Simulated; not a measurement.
How long does CCSD(T) take for LiBHO?

LiBHO (SMILES [LiH-][B]=O) has 4 atoms, and is taken here with a charge of −1 and with spin multiplicity 1. A run at the CCSD(T)/def2-TZVPPD level (116 basis functions) needed 4.8 s, on 1 thread of an Arm Neoverse V1. Every run below took under ten seconds.

Neighbour distances: B–O 1.23 Å, Li–B 2.30 Å, Li–H 1.72 Å. Single points, computed with an electronic-structure code. Hardware for each run: 1 thread of an Arm Neoverse V1.

Method   Basis                        Energy (hartree)  Correlation energy (hartree)  HOMO–LUMO gap (eV)  Wall time  Notes
PBE0     def2-TZVPD (103 functions)   −108.16286        –                             4.61                1.8 s      also forces
CCSD(T)  def2-TZVPPD (116 functions)  −108.09640        −0.42353                      –                   4.8 s      2 frozen orbitals

No ratio is drawn from the two times, since the runs differ in settings.

Another geometry was used too. Neighbour distances: B–O 1.22 Å, Li–B 2.14 Å, Li–H 1.58 Å. Single point, run with an electronic-structure code. Settings: def2-SVPD (63 functions); no search from other starts. r²SCAN-D4 took 1.2 s on 1 thread of an Arm Neoverse V1. Result: energy −108.10826 hartree.

The CCSD(T)/def2-TZVPPD run was launched with:
    dft run input.yaml --threads 1 --pin off --max-ram 2610MiB --events-out events.jsonl --progress --plain --runs-dir runs

Each time is the wall time of a single run on a shared host, where other jobs can slow it. The program was a development build of December 2026, and later builds may differ in speed. Unless noted, its times include a search for a lower state from other starts. Results belong to these settings; their convergence is not shown here.
